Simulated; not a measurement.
# The cost of calculations on Li4

Li4 has 4 atoms, and is taken here as neutral and with spin multiplicity 3, which need not be its ground state. A run at the RPA@PBE/def2-TZVP level (56 basis functions) needed 0.60 s, on 4 threads of an Arm Neoverse V1, building on an earlier run. Every run below took under ten seconds.

Neighbour distances: Li–Li 2.95 Å. Single points, computed with an electronic-structure code. Settings: unrestricted; no search from other starts. Each one ran with 4 threads of an Arm Neoverse V1.

| Method | Basis | Energy (hartree) | Correlation energy (hartree) | Wall time | Notes |
| --- | --- | --- | --- | --- | --- |
| PBE | def2-TZVP (56 functions) | −29.92953 | – | 0.55 s | started from an earlier run |
| revPBE | def2-TZVP (56 functions) | −30.02400 | – | 0.55 s | started from an earlier run |
| B97M-V | def2-TZVP (56 functions) | −30.11171 | – | 2.1 s | started from an earlier run |
| r²SCAN | def2-TZVP (56 functions) | −29.99867 | – | 1.3 s | started from an earlier run |
| HF | STO-3G (20 functions) | −29.31179 | – | 0.10 s |  |
| BHLYP | def2-TZVP (56 functions) | −30.00173 | – | 1.5 s | started from an earlier run |
| HSE06 | def2-TZVP (56 functions) | −29.94182 | – | 0.65 s | started from an earlier run |
| LC-ωPBE | def2-TZVP (56 functions) | −29.95719 | – | 1.8 s | started from an earlier run |
| MP2 | def2-TZVP (56 functions) | −29.89738 | −0.13999 | 0.25 s | no frozen orbitals; started from an earlier run |
| RPA@PBE | def2-TZVP (56 functions) | −30.10051 | −0.35870 | 0.60 s | no frozen orbitals; started from an earlier run |

No ratio to PBE/def2-TZVP is drawn for the higher levels, because of a start from an earlier run. ⟨S²⟩ of the unrestricted determinant reaches 2.49, against 2.00 for a pure spin state.

The RPA@PBE/def2-TZVP run was launched with `dft run in.yaml --threads 4 --pin off --events-out ev --progress --plain --max-ram 3916MiB`.

Times are wall-clock times, each measured once on a host shared with other jobs, which makes it rough. The times of the program are those of a development build of December 2026. Results belong to these settings; their convergence is not shown here.
